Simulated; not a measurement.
What r²SCAN and CCSD(T) cost for C5H10F2O

C5H10F2O (SMILES CCOC(F)(F)CC) has 18 atoms, and is taken here as neutral and with spin multiplicity 1. A run at the CCSD(T)/def2-SVP level (162 basis functions) finished in 84 s, on 4 threads of an Arm Neoverse V1.

Neighbour distances: C–F 1.36 Å, C–O 1.35 to 1.42 Å, C–C 1.51 to 1.52 Å, C–H 1.10 Å. Single points, computed with an electronic-structure code. Each run used 4 threads of an Arm Neoverse V1.

Method   Basis                       Energy (hartree)  Correlation energy (hartree)  Wall time  Notes
MP2      def2-TZVPP (388 functions)  −470.70911        −1.59024                      13 s       8 frozen orbitals
CCSD(T)  def2-SVP (162 functions)    −469.92495        −1.35793                      84 s       8 frozen orbitals

No ratio is drawn from the two times, since the runs differ in settings.

Another geometry was used too. Neighbour distances: C–F 1.37 to 1.38 Å, C–O 1.34 to 1.44 Å, C–C 1.52 Å, C–H 1.09 Å. Single point, computed with an electronic-structure code. Settings: def2-SVP (162 functions); no search from other starts. r²SCAN-D4 took 2.4 s on 4 threads of an Arm Neoverse V1. Result: energy −470.88574 hartree.

The CCSD(T)/def2-SVP run was launched with:
    dft run input.yaml --threads 4 --pin off --max-ram 7830MiB --events-out events.jsonl --progress --plain --runs-dir runs

Times are wall-clock times, each measured once on a host shared with other jobs, which makes it rough. The program was a development build of December 2026, and later builds may differ in speed. Unless noted, its times include a search for a lower state from other starts. The results hold for the settings shown, and need not be converged.
